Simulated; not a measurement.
# The cost of calculations on InGeH3F2

InGeH3F2 (SMILES [F][GeH2][InH][F]) has 7 atoms, and is taken here as neutral and with spin multiplicity 1. A run at the CCSD(T)/def2-SVP level (101 basis functions) needed 21 s, on 1 thread of an Intel Xeon Platinum 8259CL (Cascade Lake). Every run below took under a minute.

Neighbour distances include: In–Ge 2.61 Å, In–F 1.98 Å, Ge–F 1.76 Å, In–H 1.72 Å. Single points, run with an electronic-structure code. Settings: core potential. Each run used 1 thread of an Intel Xeon Platinum 8259CL (Cascade Lake).
- PBE0 (def2-TZVPD, 217 functions; also forces): 17 s; energy −2468.33081 hartree, HOMO–LUMO gap 5.83 eV, dipole 0.99 D
- MP2 (def2-TZVPP, 202 functions; 15 frozen orbitals): 11 s; energy −2466.40035 hartree, correlation energy −1.04227 hartree
- CCSD(T) (def2-SVP, 101 functions; 15 frozen orbitals): 21 s; energy −2465.54727 hartree, correlation energy −0.72214 hartree

No ratio to PBE0/def2-TZVPD is drawn for MP2/def2-TZVPP or CCSD(T)/def2-SVP, since the runs differ in settings.

Another geometry was used too. Neighbour distances include: In–Ge 2.64 Å, In–F 1.98 Å, Ge–F 1.78 Å, In–H 1.74 Å. Single point, computed with an electronic-structure code. Settings: def2-SVP (101 functions); no search from other starts; core potential. r²SCAN-D4 took 3.3 s on 1 thread of an Intel Xeon Platinum 8259CL (Cascade Lake). Result: energy −2468.23232 hartree, HOMO–LUMO gap 4.35 eV.

The CCSD(T)/def2-SVP run was launched with `dft run input.yaml --threads 1 --pin off --max-ram 2610MiB --events-out events.jsonl --progress --plain --runs-dir runs`.

Times are wall-clock times, each measured once on a shared host, where other jobs can slow it. The program was a development build of December 2026, and later builds may differ in speed. Unless noted, its times include a search for a lower state from other starts. The results hold for the settings shown, and need not be converged.
